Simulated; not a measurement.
Timings for Be31CrSe32: PBEsol and HSE06

The system is a supercell of composition Be31CrSe32. A run at the HSE06 level (64 atoms, 1×1×1 shifted k mesh) took 20 s, on one NVIDIA GB200 GPU and 8 threads of an Arm Neoverse V2.

Cell: 64 atoms, edges of 10.258 Å, angles of 90°, 16.86 Å³ per atom. Single point with forces, populations and analysis of states, run with an electronic-structure code. Settings: plane waves to 420 eV with PAW; a 1×1×1 shifted k mesh; no spin polarisation; symmetry off. HSE06 took 20 s on one NVIDIA GB200 GPU and 8 threads of an Arm Neoverse V2. Result: gap 2.79 eV, largest force 0.638 eV/Å.

The forces show that the atoms are well away from equilibrium.

Starting cell: 64 atoms, edges of 10.258 Å, angles of 90°, 16.86 Å³ per atom. Its atoms' positions may differ from those above. Relaxation of the atoms, computed with an electronic-structure code. Further output: populations. Settings: plane waves to 420 eV with PAW; a 1×1×1 shifted k mesh; spin-polarised; symmetry off. PBEsol took 8.7 s on one NVIDIA GB200 GPU and 8 threads of an Arm Neoverse V2. Result: gap 0.09 eV, net moment 4.00 μB.

The HSE06 run was launched with:
    dft run in.yaml --threads 8 --pin off --max-ram 118750MiB --runs-dir r --events-out ev --progress --plain --backend cuda --devices 0, --max-vram 170GiB

Times are wall-clock times, each measured once on a host shared with other jobs, which makes it rough. Other jobs may have used the GPU too. The times of the program are those of a development build of December 2026. With spin, its times can include a search for a lower state. Gaps lie between the cell's highest filled and lowest empty level on the k mesh. Results belong to these settings; their convergence is not shown here.
